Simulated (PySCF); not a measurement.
# Timings for CeHO2: TPSS and M06-L

CeHO2 has 4 atoms, and is taken here with a charge of +1 and with spin multiplicity 1. A run at the M06-L level (63 basis functions) needed 2.8 s in PySCF, on 2 threads of an Arm Neoverse V1, building on an earlier run.

Neighbour distances: Ce–O 1.80 to 2.00 Å, Ce–H 2.87 Å, O–H 0.97 Å. Single points with forces, computed with PySCF 2.14.0. Settings: Ce lcecp-2-SVP with ECP46, O def2-SVP, H def2-SVP (63 functions); density fitting; started from an earlier run. Each one ran with 2 threads of an Arm Neoverse V1.
- M06-L: 2.8 s; energy −189.32278 hartree, HOMO–LUMO gap 4.89 eV
- TPSS: 3.1 s; energy −189.36812 hartree, HOMO–LUMO gap 4.22 eV

No cost ratio is given, because of a start from an earlier run.

The M06-L run was launched with `OMP_NUM_THREADS=2 python run.py`.

Times are wall-clock times, each measured once on a host shared with other jobs, which makes it rough. The results hold for the settings shown, and need not be converged.
